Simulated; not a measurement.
# What B97 and B3LYP5 cost for C2H7NOSi

C2H7NOSi has 12 atoms, and is taken here with a charge of +1 and with spin multiplicity 2. A run at the B3LYP5/def2-SVPD level (163 basis functions) finished in 18 s, on 4 threads of an Arm Neoverse V1. Every run below took under a minute.

Neighbour distances include: Si–C 1.92 Å, C–O 1.22 Å, C–N 1.35 to 1.44 Å, Si–H 1.48 to 1.49 Å. Single points, computed with an electronic-structure code. Settings: unrestricted. Hardware for each run: 4 threads of an Arm Neoverse V1.
- B3LYP5 (def2-SVPD, 163 functions): 18 s; energy −499.17480 hartree
- B97 (def2-SVP, 109 functions; also forces): 35 s; energy −499.20589 hartree

No cost ratio is given, since the runs differ in settings.

The B3LYP5/def2-SVPD run was launched with `dft run in.yaml --threads 4 --pin off --events-out ev --progress --plain --max-ram 10444MiB`.

Times are wall-clock times, each measured once on a shared host, where other jobs can slow it. The program was a development build of December 2026, and later builds may differ in speed. Unless noted, its times include a search for a lower state from other starts. The results hold for the settings shown, and need not be converged.
